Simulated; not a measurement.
# How long does CCSD(T) take for C3H4BrGeNO?

C3H4BrGeNO (SMILES [GeH3][c]1nc(Br)co1) has 11 atoms, and is taken here as neutral and with spin multiplicity 1. A run at the CCSD(T)/def2-SVP level (154 basis functions) needed 97 s, on 2 threads of an Intel Xeon at 2.7 GHz. Every run below took under five minutes.

Neighbour distances include: C–Br 1.88 Å, Ge–C 1.96 Å, C–O 1.37 to 1.38 Å, C–N 1.31 to 1.38 Å. Single points, run with an electronic-structure code. Each run used 2 threads of an Intel Xeon at 2.7 GHz.

| Method | Basis | Energy (hartree) | Correlation energy (hartree) | Wall time | Notes |
| --- | --- | --- | --- | --- | --- |
| MP2 | def2-TZVPP (307 functions) | −4894.50921 | −1.43454 | 22 s | 23 frozen orbitals |
| CCSD(T) | def2-SVP (154 functions) | −4893.47064 | −1.25989 | 97 s | 23 frozen orbitals |

No ratio is drawn from the two times, since the runs differ in settings.

Another geometry was used too. Neighbour distances include: C–Br 1.86 Å, Ge–C 1.93 Å, C–O 1.34 to 1.35 Å, C–N 1.30 to 1.36 Å. Single point, run with an electronic-structure code. Settings: def2-SVP (154 functions); no search from other starts. r²SCAN-D4 took 3.9 s on 2 threads of an Intel Xeon at 2.7 GHz. Result: energy −4896.92410 hartree, HOMO–LUMO gap 4.74 eV.

The CCSD(T)/def2-SVP run was launched with `dft run input.yaml --threads 2 --pin off --max-ram 5220MiB --events-out events.jsonl --progress --plain --runs-dir runs`.

Times are wall-clock times, each measured once on a shared host, where other jobs can slow it. The times of the program are those of a development build of December 2026. Unless noted, its times include a search for a lower state from other starts. The results hold for the settings shown, and need not be converged.
